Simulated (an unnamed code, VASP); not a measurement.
# Hg2AsP3: results and run times by method

The system is a crystal of composition Hg2AsP3. A relaxation of cell and atoms at the r²SCAN+rVV10 level (6 atoms, 12×12×4 k mesh) needed 82 min in VASP, with 1 MPI rank on an Intel Xeon.

Starting cell: 6 atoms, space group P-3m1, edges of 3.692, 3.692 and 9.497 Å, angles of 90°, 90° and 120°, 18.68 Å³ per atom. Relaxation of cell and atoms, computed with VASP 6.6.1. Settings: plane waves to 550 eV with PAW (As, Hg, P); a 12×12×4 k mesh; no spin polarisation. r²SCAN+rVV10 took 82 min with 1 MPI rank on an Intel Xeon. Result: relaxed volume 19.08 Å³/atom, no gap.

The time of r²SCAN+rVV10 includes a first relaxation with PBE, which took 19 min.

Starting cell: 6 atoms, space group P-3m1, edges of 4.365, 4.365 and 10.796 Å, angles of 90°, 90° and 120°, 29.69 Å³ per atom. Relaxation of cell and atoms, run with the unnamed code. Settings: plane waves to 420 eV with PAW; a 6×6×2 k mesh; no spin polarisation; PBEsol. Result: relaxed volume 18.68 Å³/atom, no gap.

Each step of the r²SCAN+rVV10 run was launched with `mpirun -np 1 vasp_std > vasp.out`.

Each time is the wall time of a single run on a host shared with other jobs, which makes it rough. The unnamed code was a development build of December 2026. The results hold for the settings shown, and need not be converged.
